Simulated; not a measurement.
# The cost of calculations on C2H7NSi

C2H7NSi (SMILES C[SiH2]C=N) has 11 atoms, and is taken here as neutral and with spin multiplicity 1. A run at the CCSD(T)/def2-TZVPP level (233 basis functions) took 7.7 min, on 2 threads of an Arm Neoverse V1. Every run below took under ten minutes.

Neighbour distances include: Si–C 1.87 to 1.89 Å, C–N 1.27 Å, Si–H 1.49 Å, N–H 1.02 Å. Single points, run with an electronic-structure code. Hardware for each run: 2 threads of an Arm Neoverse V1.

| Method | Basis | Energy (hartree) | Correlation energy (hartree) | HOMO–LUMO gap (eV) | Dipole (D) | Wall time | Notes |
| --- | --- | --- | --- | --- | --- | --- | --- |
| LDA | def2-TZVPP (233 functions) | −422.32655 | – | 3.56 | – | 1.6 s |  |
| BLYP-D4 | def2-TZVPP (233 functions) | −424.66194 | – | 3.78 | – | 2.7 s |  |
| B97M-V | def2-TZVPP (233 functions) | −424.62795 | – | 4.42 | – | 14 s |  |
| r²SCAN-D4 | def2-TZVPP (233 functions) | −424.60137 | – | 4.19 | 2.33 | 6.5 s | also forces |
| HSE06-D4 | def2-TZVPP (233 functions) | −424.41225 | – | 5.45 | – | 4.1 s |  |
| PBE0-D4 | def2-TZVPP (233 functions) | −424.42725 | – | 6.24 | – | 3.8 s |  |
| ωB97X-V | def2-TZVPP (233 functions) | −424.62259 | – | 10.96 | – | 11 s |  |
| B2PLYP | def2-TZVPP (233 functions) | −424.46915 | – | – | – | 8.0 s | 8 frozen orbitals |
| MP2 | def2-QZVPP (451 functions) | −423.96567 | −0.71191 | – | – | 41 s | 8 frozen orbitals |
| RPA@PBE | def2-TZVPP (233 functions) | −424.33423 | −1.14255 | – | – | 7.0 s | 8 frozen orbitals |
| CCSD(T) | def2-TZVPP (233 functions) | −423.98055 | −0.74220 | – | – | 7.7 min | 8 frozen orbitals |

On like hardware and at like settings, B2PLYP/def2-TZVPP took about 5.0 times as long as LDA/def2-TZVPP, RPA@PBE/def2-TZVPP about 4.4 times and CCSD(T)/def2-TZVPP about 290 times. No ratio to LDA/def2-TZVPP is drawn for r²SCAN-D4/def2-TZVPP or MP2/def2-QZVPP, since the runs differ in settings.

The CCSD(T)/def2-TZVPP run was launched with `dft run in.yaml --threads 2 --pin off --events-out ev --progress --plain --max-ram 4352MiB`.

Each time is the wall time of a single run on a shared host, where other jobs can slow it. The program was a development build of December 2026, and later builds may differ in speed. Unless noted, its times include a search for a lower state from other starts. Results belong to these settings; their convergence is not shown here.
